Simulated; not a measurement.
# BAsH2 at 10 levels of theory: results, times and hardware

BAsH2 has 4 atoms, and is taken here with a charge of +1 and with spin multiplicity 2. A run at the CCSD(T)/def2-QZVPP level (206 basis functions) took 12 min, on 1 thread of an Arm Neoverse V2.

Neighbour distances: B–As 1.99 Å, As–H 1.53 Å, B–H 1.19 Å. Single points, computed with an electronic-structure code.

| Method | Basis | Energy (hartree) | Correlation energy (hartree) | Wall time | Hardware | Notes |
| --- | --- | --- | --- | --- | --- | --- |
| BLYP | def2-QZVPP (206 functions) | −2261.61474 | – | 6.0 s | 1 thread, Arm Neoverse V2 | unrestricted |
| PBE | def2-QZVPP (206 functions) | −2261.18835 | – | 6.5 s | 1 thread, Arm Neoverse V2 | unrestricted |
| B97M-V | def2-QZVPP (206 functions) | −2261.16235 | – | 28 s | 1 thread, Arm Neoverse V2 | unrestricted |
| r²SCAN | def2-QZVPP (206 functions) | −2261.53611 | – | 18 s | 1 thread, Arm Neoverse V2 | unrestricted |
| HF | def2-QZVPP (206 functions) | −2259.72877 | – | 17 s | 1 thread, Arm Neoverse V2 | unrestricted |
| B3LYP | def2-QZVPP (206 functions) | −2261.61710 | – | 9.0 s | 1 thread, Arm Neoverse V2 | unrestricted |
| PBE0 | def2-QZVPP (206 functions) | −2261.25356 | – | 11 s | 1 thread, Arm Neoverse V2 | unrestricted |
| ωB97M-V | def2-QZVPP (206 functions) | −2261.42045 | – | 25 s | 1 thread, Arm Neoverse V2 | unrestricted |
| B2PLYP | def2-QZVPP (206 functions) | −2261.12835 | – | 21 s | 1 thread, Arm Neoverse V2 | 15 frozen orbitals; unrestricted |
| CCSD(T) | def2-TZVPP (107 functions) | −2259.90932 | −0.23001 | 6.5 s | 1 × NVIDIA H100 + 2 threads, AMD EPYC 7R13 (Zen 3) | 15 frozen orbitals; restricted open-shell |
| CCSD(T) | def2-QZVPP (206 functions) | −2259.96597 | −0.24068 | 12 min | 1 thread, Arm Neoverse V2 | 15 frozen orbitals; restricted open-shell |

No ratio to PBE/def2-QZVPP is drawn for the higher levels, because of different hardware or settings or searches for a lower state.

The CCSD(T)/def2-QZVPP run was launched with `dft run in.yaml --threads 1 --pin off --events-out ev --progress --plain --max-ram 2393MiB`.

Times are wall-clock times, each measured once on a shared host, where other jobs can slow it. Other jobs may have used the GPU too. The program was a development build of December 2026, and later builds may differ in speed. Unless noted, its times include a search for a lower state from other starts. Results belong to these settings; their convergence is not shown here.
